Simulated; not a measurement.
What BLYP and CCSD(T) cost for CH3F3Ge

CH3F3Ge (SMILES [CH3][Ge]([F])([F])[F]) has 8 atoms, and is taken here as neutral and with spin multiplicity 1. A run at the CCSD(T)/def2-TZVPP level (214 basis functions) needed 47 s, on 4 threads of an AMD EPYC 9R45 (Zen 5).

Neighbour distances: Ge–F 1.71 Å, Ge–C 1.91 Å, C–H 1.09 Å. Single points, computed with an electronic-structure code. Each one ran with 4 threads of an AMD EPYC 9R45 (Zen 5).

Method     Basis                        Energy (hartree)  Correlation energy (hartree)  HOMO–LUMO gap (eV)  Dipole (D)  Wall time  Notes
BLYP-D4    def2-TZVPP (214 functions)   −2416.75857       –                             7.59                –           0.60 s
revPBE-D4  def2-TZVPP (214 functions)   −2416.46880       –                             7.75                –           0.65 s
B97M-V     def2-TZVPP (214 functions)   −2416.24186       –                             8.48                –           2.4 s
r²SCAN-D4  def2-TZVPP (214 functions)   −2416.58536       –                             8.56                3.60        1.4 s      also forces
BHLYP-D4   def2-TZVPP (214 functions)   −2416.59043       –                             12.70               –           0.90 s
HSE06-D4   def2-TZVPP (214 functions)   −2416.12939       –                             9.58                –           1.1 s
PBE0-D4    def2-TZVPP (214 functions)   −2416.14329       –                             10.36               –           0.95 s
PBE-QIDH   def2-TZVPP (214 functions)   −2415.77960       –                             –                   –           2.5 s      13 frozen orbitals
MP2        aug-pcseg-2 (312 functions)  −2414.69535       −1.11177                      –                   –           2.6 s      13 frozen orbitals; density fitting; also forces
RPA@PBE    def2-TZVPP (214 functions)   −2415.28824       −1.77330                      –                   –           1.4 s      13 frozen orbitals
CCSD(T)    def2-TZVPP (214 functions)   −2414.81416       −1.21772                      –                   –           47 s       13 frozen orbitals

With matching settings and hardware, PBE-QIDH/def2-TZVPP took about 1.1 times as long as B97M-V/def2-TZVPP, RPA@PBE/def2-TZVPP about 0.60 times and CCSD(T)/def2-TZVPP about 20 times. A ratio under one can come from fewer iterations or a quieter host. No ratio to B97M-V/def2-TZVPP is drawn for BHLYP-D4/def2-TZVPP, PBE0-D4/def2-TZVPP or MP2/aug-pcseg-2, because of different settings or a very short run.

The CCSD(T)/def2-TZVPP run was launched with:
    dft run in.yaml --threads 4 --pin off --events-out ev --progress --plain --max-ram 10444MiB

Times are wall-clock times, each measured once on a host shared with other jobs, which makes it rough. The program was a development build of December 2026, and later builds may differ in speed. Unless noted, its times include a search for a lower state from other starts. The results hold for the settings shown, and need not be converged.
